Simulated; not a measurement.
# Timings for Si2N2: HF and r²SCAN

Si2N2 (SMILES N#[Si]N=[Si]) has 4 atoms, and is taken here as neutral and with spin multiplicity 3, which need not be its ground state. A run at the r²SCAN-D4/def2-SVP level (64 basis functions) finished in 2.1 s, on 2 threads of an Intel Xeon 6975P-C (Granite Rapids). Every run below took under ten seconds.

Neighbour distances: Si–N 1.59 to 1.71 Å. Single points, run with an electronic-structure code. Settings: unrestricted. Each run used 2 threads of an Intel Xeon 6975P-C (Granite Rapids).
- r²SCAN-D4 (def2-SVP, 64 functions; no search from other starts): 2.1 s; energy −687.93190 hartree
- HF (STO-3G, 28 functions): 1.6 s; energy −678.46573 hartree

No ratio is drawn from the two times, since the runs differ in settings. ⟨S²⟩ of the unrestricted determinant reaches 3.02, against 2.00 for a pure spin state.

The r²SCAN-D4/def2-SVP run was launched with `dft run input.yaml --threads 2 --pin off --max-ram 4350MiB --events-out events.jsonl --progress --plain --runs-dir runs`.

Times are wall-clock times, each measured once on a host shared with other jobs, which makes it rough. The program was a development build of December 2026, and later builds may differ in speed. Unless noted, its times include a search for a lower state from other starts. The results hold for the settings shown, and need not be converged.
